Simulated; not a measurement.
# What HF and r²SCAN cost for SnSiNH7O

SnSiNH7O has 11 atoms, and is taken here as neutral and with spin multiplicity 1. A run at the r²SCAN-D4/def2-SVP level (107 basis functions) finished in 1.8 s, on 2 threads of an Arm Neoverse V2.

Neighbour distances include: Sn–N 2.08 Å, Si–O 1.64 Å, Sn–H 1.85 Å, Si–H 1.46 Å. No bond of normal length joins SnNH3 and SiH4O, which come within 2.50 Å. Single points, computed with an electronic-structure code. Each one ran with 2 threads of an Arm Neoverse V2.

| Method | Basis | Energy (hartree) | Wall time | Notes |
| --- | --- | --- | --- | --- |
| r²SCAN-D4 | def2-SVP (107 functions) | −637.78358 | 1.8 s | no search from other starts; core potential |
| HF | STO-3G (53 functions) | −6380.52225 | 0.40 s |  |

No ratio is drawn from the two times, since the runs differ in settings.

The r²SCAN-D4/def2-SVP run was launched with `dft run input.yaml --threads 2 --pin off --max-ram 4350MiB --events-out events.jsonl --progress --plain --runs-dir runs`.

Each time is the wall time of a single run on a shared host, where other jobs can slow it. The program was a development build of December 2026, and later builds may differ in speed. Unless noted, its times include a search for a lower state from other starts. The results hold for the settings shown, and need not be converged.
